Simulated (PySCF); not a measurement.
How long does PBE0 take for C4H6NO3S?

C4H6NO3S (SMILES O=S(=O)([O-])C1CC=NC1) has 15 atoms, and is taken here with a charge of −1 and with spin multiplicity 1. A TDDFT calculation at the PBE0/def2-SVPD level (244 basis functions) took 56 s in PySCF, on 1 thread of an Arm Neoverse V1. Every run below took under a minute.

Neighbour distances include: S–O 1.46 Å, C–S 1.84 Å, C–N 1.26 to 1.45 Å, C–C 1.50 to 1.53 Å. TDDFT calculations with polarisability, run with PySCF 2.14.0 (with in-house routines). Settings: def2-SVPD (244 functions); density fitting. Each one ran with 1 thread of an Arm Neoverse V1.

Method  Lowest singlet excitation (eV)  HOMO–LUMO gap (eV)  Wall time  Notes
OLYP    3.37                            3.36                54 s       1 singlet
PBE0    5.10                            5.98                56 s       6 singlets and 2 triplets; also fields on a grid

No cost ratio is given, since the runs differ in settings.

Times are wall-clock times, each measured once on a host shared with other jobs, which makes it rough. Results belong to these settings; their convergence is not shown here.
